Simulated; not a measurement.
# Timings for C6H4FNSe: HF and r²SCAN

C6H4FNSe (SMILES C#Cc1c(F)n[se]c1C) has 13 atoms, and is taken here as neutral and with spin multiplicity 1. A run at the r²SCAN-D4/def2-SVP level (164 basis functions) took 2.5 s, on 4 threads of an Arm Neoverse V2.

Neighbour distances include: N–Se 1.77 Å, C–Se 1.86 Å, C–F 1.33 Å, C–N 1.29 Å. Single points, computed with an electronic-structure code. Hardware for each run: 4 threads of an Arm Neoverse V2.

| Method | Basis | Energy (hartree) | Wall time | Notes |
| --- | --- | --- | --- | --- |
| r²SCAN-D4 | def2-SVP (164 functions) | −2786.31647 | 2.5 s | no search from other starts |
| HF | STO-3G (62 functions) | −2751.98261 | 0.32 s |  |

No cost ratio is given, since the runs differ in settings.

The r²SCAN-D4/def2-SVP run was launched with `dft run input.yaml --threads 4 --pin off --max-ram 7830MiB --events-out events.jsonl --progress --plain --runs-dir runs`.

Each time is the wall time of a single run on a host shared with other jobs, which makes it rough. The times of the program are those of a development build of December 2026. Unless noted, its times include a search for a lower state from other starts. Results belong to these settings; their convergence is not shown here.
